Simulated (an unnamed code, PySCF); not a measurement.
The cost of calculations on C4H8N2Si2

C4H8N2Si2 (SMILES CC1=C[SiH2]N[SiH]1C#N) has 16 atoms, and is taken here as neutral and with spin multiplicity 1. A run at the CCSD(T)/def2-SVP level (160 basis functions) took 53 s in the unnamed code, on 4 threads of an Arm Neoverse V1.

Neighbour distances include: Si–N 1.73 to 1.75 Å, Si–C 1.87 to 1.88 Å, C–N 1.17 Å, C–C 1.36 to 1.50 Å. Single points, run with the unnamed code. Each one ran with 4 threads of an Arm Neoverse V1.

Method   Basis                       Energy (hartree)  Correlation energy (hartree)  Wall time  Notes
MP2      def2-TZVPP (382 functions)  −844.34537        −1.26279                      17 s       16 frozen orbitals
CCSD(T)  def2-SVP (160 functions)    −843.70364        −1.13518                      53 s       16 frozen orbitals

No ratio is drawn from the two times, since the runs differ in settings.

Another geometry was used too. Neighbour distances include: Si–N 1.72 to 1.74 Å, Si–C 1.87 to 1.89 Å, C–N 1.15 Å, C–C 1.34 to 1.49 Å. NMR calculation with field gradients, run with PySCF 2.14.0 (with in-house routines). Settings: pcSseg-1 (190 functions); density fitting; PBE0. Result: mean C shielding 70.3 ppm, mean H shielding 27.98 ppm, HOMO–LUMO gap 6.84 eV.

Neighbour distances include: Si–N 1.72 to 1.74 Å, Si–C 1.87 to 1.89 Å, C–N 1.15 Å, C–C 1.34 to 1.49 Å. Single point, run with the unnamed code. Settings: def2-SVP (160 functions); no search from other starts. r²SCAN-D4 took 3.0 s on 4 threads of an Arm Neoverse V1. Result: energy −845.17616 hartree.

The CCSD(T)/def2-SVP run was launched with:
    dft run input.yaml --threads 4 --pin off --max-ram 7830MiB --events-out events.jsonl --progress --plain --runs-dir runs

Each time is the wall time of a single run on a shared host, where other jobs can slow it. The times of the unnamed code are those of a development build of December 2026. Unless noted, its times include a search for a lower state from other starts. The results hold for the settings shown, and need not be converged.
